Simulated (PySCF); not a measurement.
# How long does PBE0 take for AlAsH3Cl?

AlAsH3Cl (SMILES [Al][Cl].[AsH3]) has 6 atoms, and is taken here as neutral and with spin multiplicity 1. An NMR calculation at the PBE0/pcSseg-2 level (191 basis functions) needed 38 s in PySCF, on 1 thread of an Arm Neoverse N1. Every run below took under a minute.

Neighbour distances: Al–Cl 2.18 Å, As–H 1.51 to 1.52 Å. No bond of normal length joins AlCl and AsH3, which come within 3.24 Å. TDDFT calculation with polarisability, run with PySCF 2.14.0 (with in-house routines). Settings: def2-TZVPD (170 functions); density fitting. CAM-B3LYP (6 singlets and 2 triplets) took 28 s on 1 thread of an Arm Neoverse N1. Result: lowest singlet excitation 4.25 eV, HOMO–LUMO gap 7.04 eV.

The geometry is the same as above. NMR calculation with field gradients and a triplet excitation, run with PySCF 2.14.0 (with in-house routines). Settings: pcSseg-2 (191 functions); density fitting. PBE0 took 38 s on 1 thread of an Arm Neoverse N1. Result: mean H shielding 28.31 ppm, HOMO–LUMO gap 4.86 eV.

Times are wall-clock times, each measured once on a shared host, where other jobs can slow it. Results belong to these settings; their convergence is not shown here.
